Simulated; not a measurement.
# Bi3O2: results and run times by method

The system is a crystal of composition Bi3O2. A run at the r²SCAN level (5 atoms, 8×8×8 k mesh) finished in 78 s, on 2 threads of an Intel Xeon at 2.5 GHz (Skylake/Cascade Lake).

Cell: 5 atoms, space group I4/mmm, edges of 3.951, 3.951 and 7.657 Å, angles of 105°, 105° and 90°, 22.26 Å³ per atom. Single points with forces, stress, Bader charges and fields on a grid, run with an electronic-structure code. Settings: plane waves to 500 eV with PAW; an 8×8×8 k mesh; no spin polarisation. Each run used 2 threads of an Intel Xeon at 2.5 GHz (Skylake/Cascade Lake).

| Method | Gap (eV) | Pressure (GPa) | Largest force (eV/Å) | Wall time |
| --- | --- | --- | --- | --- |
| PBE | none | −0.2 | 0.036 | 56 s |
| r²SCAN | none | −2.7 | 0.338 | 78 s |

No ratio is drawn from the two times, since the runs differ in settings.

The r²SCAN run was launched with `dft run input.yaml --threads 2 --pin off --max-ram 4096MiB --backend cpu --events-out ev --progress --plain --runs-dir out`.

Times are wall-clock times, each measured once on a shared host, where other jobs can slow it. The program was a development build of December 2026, and later builds may differ in speed. The results hold for the settings shown, and need not be converged.
